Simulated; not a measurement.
# C4H6FLi at 2 levels of theory: results, times and hardware

C4H6FLi has 12 atoms, and is taken here as neutral and with spin multiplicity 1. A run at the r²SCAN-D4/def2-SVP level (109 basis functions) needed 1.9 s, on 2 threads of an Arm Neoverse V2. Every run below took under ten seconds.

Neighbour distances: C–C 1.20 to 1.41 Å, Li–F 1.54 Å, Li–C 2.27 to 2.38 Å, C–H 1.05 to 1.08 Å. No bond of normal length joins C4H4FLi, H and H, which come within 0.80 Å. Single points, run with an electronic-structure code. Hardware for each run: 2 threads of an Arm Neoverse V2.
- r²SCAN-D4 (def2-SVP, 109 functions; no search from other starts): 1.9 s; energy −262.98018 hartree
- HF (STO-3G, 36 functions): 0.22 s; energy −258.31686 hartree

No cost ratio is given, since the runs differ in settings.

The r²SCAN-D4/def2-SVP run was launched with `dft run input.yaml --threads 2 --pin off --max-ram 4350MiB --events-out events.jsonl --progress --plain --runs-dir runs`.

Each time is the wall time of a single run on a shared host, where other jobs can slow it. The times of the program are those of a development build of December 2026. Unless noted, its times include a search for a lower state from other starts. The results hold for the settings shown, and need not be converged.
